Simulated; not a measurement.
# The cost of calculations on C2H9BFP

C2H9BFP has 14 atoms, and is taken here with a charge of +1 and with spin multiplicity 2. A run at the ωB97X/STO-3G level (38 basis functions) needed 3.0 s, on 4 threads of an Arm Neoverse V1. Every run below took under ten seconds.

Neighbour distances: B–F 1.34 Å, B–C 1.56 Å, P–H 1.42 Å, C–H 1.09 to 1.10 Å. No bond of normal length joins C2H6BF and PH3, which come within 3.24 Å. Single points, computed with an electronic-structure code. Settings: unrestricted. Each run used 4 threads of an Arm Neoverse V1.

| Method | Basis | Energy (hartree) | Wall time | Notes |
| --- | --- | --- | --- | --- |
| wPBEh | 6-31G (67 functions) | −546.93146 | 4.1 s | also forces |
| ωB97X | STO-3G (38 functions) | −540.83387 | 3.0 s | density fitting |

No ratio is drawn from the two times, since the runs differ in settings.

The ωB97X/STO-3G run was launched with `dft run in.yaml --threads 4 --pin off --events-out ev --progress --plain --max-ram 10444MiB`.

Each time is the wall time of a single run on a shared host, where other jobs can slow it. The times of the program are those of a development build of December 2026. Unless noted, its times include a search for a lower state from other starts. The results hold for the settings shown, and need not be converged.
